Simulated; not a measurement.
Li2Ga30As32 at 2 levels of theory: results, times and hardware

The system is a supercell of composition Li2Ga30As32. A run at the HSE06 level (64 atoms, 1×1×1 shifted k mesh) took 71 s, on one NVIDIA H100 GPU and 4 threads of an AMD EPYC 7R13 (Zen 3). Every run below took under five minutes.

Cell: 64 atoms, edges of 11.320 Å, angles of 90°, 22.67 Å³ per atom. Single point with forces, populations, fields on a grid and analysis of states, computed with an electronic-structure code. Settings: plane waves to 420 eV with PAW; a 1×1×1 shifted k mesh; no spin polarisation; symmetry off. HSE06 took 71 s on one NVIDIA H100 GPU and 4 threads of an AMD EPYC 7R13 (Zen 3). Result: largest force 0.055 eV/Å.

At one k point in this cell, the results of HSE06 may be off.

Starting cell: 64 atoms, edges of 11.320 Å, angles of 90°, 22.67 Å³ per atom. Its atoms' positions may differ from those above. Relaxation of the atoms, computed with an electronic-structure code. Further output: populations. Settings: plane waves to 420 eV with PAW; a 1×1×1 shifted k mesh; no spin polarisation; symmetry off. PBEsol took 6.9 s on one NVIDIA H100 GPU and 4 threads of an AMD EPYC 7R13 (Zen 3). Result: gap 0.35 eV.

The HSE06 run was launched with:
    dft run in.yaml --threads 4 --pin off --max-ram 42750MiB --runs-dir r --events-out ev --progress --plain --backend cuda --devices 0, --max-vram 37GiB

Times are wall-clock times, each measured once on a host shared with other jobs, which makes it rough. Other jobs may have used the GPU too. The program was a development build of December 2026, and later builds may differ in speed. Gaps lie between the cell's highest filled and lowest empty level on the k mesh. Results belong to these settings; their convergence is not shown here.
